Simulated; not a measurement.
The cost of calculations on C5H8BrCuN2

C5H8BrCuN2 has 17 atoms, and is taken here with a charge of +1 and with spin multiplicity 2. A run at the PBE0-D4/def2-SVP level (201 basis functions) took 19 s, on 4 threads of an Arm Neoverse V2. Every run below took under a minute.

Neighbour distances include: Cu–Br 2.23 Å, Cu–C 1.86 Å, C–N 1.37 to 1.45 Å, C–C 1.37 Å. Single points, run with an electronic-structure code. Settings: def2-SVP (201 functions); unrestricted; no search from other starts. Each run used 4 threads of an Arm Neoverse V2.

Method   Energy (hartree)  Wall time  Notes
PBE-D4   −4517.56970       8.0 s      started from an earlier run
LC-ωPBE  −4517.78027       25 s       started from an earlier run
PBE0-D4  −4517.67341       19 s

No ratio to PBE-D4 is drawn for LC-ωPBE or PBE0-D4, because of different settings or a start from an earlier run.

The PBE0-D4 run was launched with:
    dft run in.yaml --threads 4 --pin off --events-out ev --progress --plain --max-ram 4787MiB

Each time is the wall time of a single run on a host shared with other jobs, which makes it rough. The program was a development build of December 2026, and later builds may differ in speed. Results belong to these settings; their convergence is not shown here.
